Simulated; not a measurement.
# Y2Hf6O15 at 3 levels of theory: results, times and hardware

The system is a periodic cell of composition Y2Hf6O15. A relaxation of cell and atoms at the r²SCAN level (23 atoms, 2×4×4 k mesh) took 3.0 min, on 8 threads of an AMD EPYC 7R43 (Zen 3). Every run below took under five minutes.

Starting cell: 23 atoms, space group P2, edges of 10.064, 5.032 and 5.172 Å, angles of 90°, 11.39 Å³ per atom. Relaxations of cell and atoms, run with an electronic-structure code. Settings: a 2×4×4 k mesh; no spin polarisation.
- PBE (plane waves to 420 eV with PAW (an earlier set)): 2.4 min on 10 threads of an Intel Xeon at 2.6 GHz (Ice Lake); relaxed volume 12.24 Å³/atom, gap 2.98 eV
- PBEsol (plane waves to 420 eV with PAW (an earlier set)): 2.4 min on 10 threads of an Intel Xeon at 2.6 GHz (Ice Lake); relaxed volume 11.78 Å³/atom, gap 2.90 eV
- r²SCAN (plane waves to 500 eV with PAW (an earlier set)): 3.0 min on 8 threads of an AMD EPYC 7R43 (Zen 3); relaxed volume 11.95 Å³/atom, gap 3.39 eV

No ratio to PBE is drawn for r²SCAN, since the runs differ in hardware and settings.

The r²SCAN run was launched with `dft run input.yaml --threads 8 --pin off --max-ram 24576MiB --backend cpu --events-out ev --progress --plain --runs-dir out`.

Times are wall-clock times, each measured once on a shared host, where other jobs can slow it. The times of the program are those of a development build of December 2026. Gaps are read on the k mesh, which can miss the band edges. Results belong to these settings; their convergence is not shown here.
